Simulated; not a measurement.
C4H6N2O at 3 levels of theory: results, times and hardware

C4H6N2O (SMILES Cc1cn(O)cn1) has 13 atoms, and is taken here as neutral and with spin multiplicity 1. A run at the CCSD(T)/def2-SVP level (128 basis functions) finished in 37 s, on 2 threads of an Arm Neoverse V2.

Neighbour distances include: N–O 1.37 Å, C–N 1.32 to 1.38 Å, C–C 1.38 to 1.49 Å, O–H 0.97 Å. Single points, computed with an electronic-structure code. Each run used 2 threads of an Arm Neoverse V2.

Method   Basis                       Energy (hartree)  Correlation energy (hartree)  Wall time  Notes
MP2      def2-TZVPP (301 functions)  −340.06787        −1.28916                      13 s       7 frozen orbitals
CCSD(T)  def2-SVP (128 functions)    −339.51668        −1.12601                      37 s       7 frozen orbitals

No cost ratio is given, since the runs differ in settings.

Another geometry was used too. Neighbour distances include: N–O 1.38 Å, C–N 1.30 to 1.37 Å, C–C 1.37 to 1.49 Å, O–H 0.97 Å. Single point, computed with an electronic-structure code. Settings: def2-SVP (128 functions); no search from other starts. r²SCAN-D4 took 3.0 s on 2 threads of an Arm Neoverse V2. Result: energy −340.25716 hartree, HOMO–LUMO gap 5.56 eV.

The CCSD(T)/def2-SVP run was launched with:
    dft run input.yaml --threads 2 --pin off --max-ram 5220MiB --events-out events.jsonl --progress --plain --runs-dir runs

Each time is the wall time of a single run on a host shared with other jobs, which makes it rough. The program was a development build of December 2026, and later builds may differ in speed. Unless noted, its times include a search for a lower state from other starts. The results hold for the settings shown, and need not be converged.
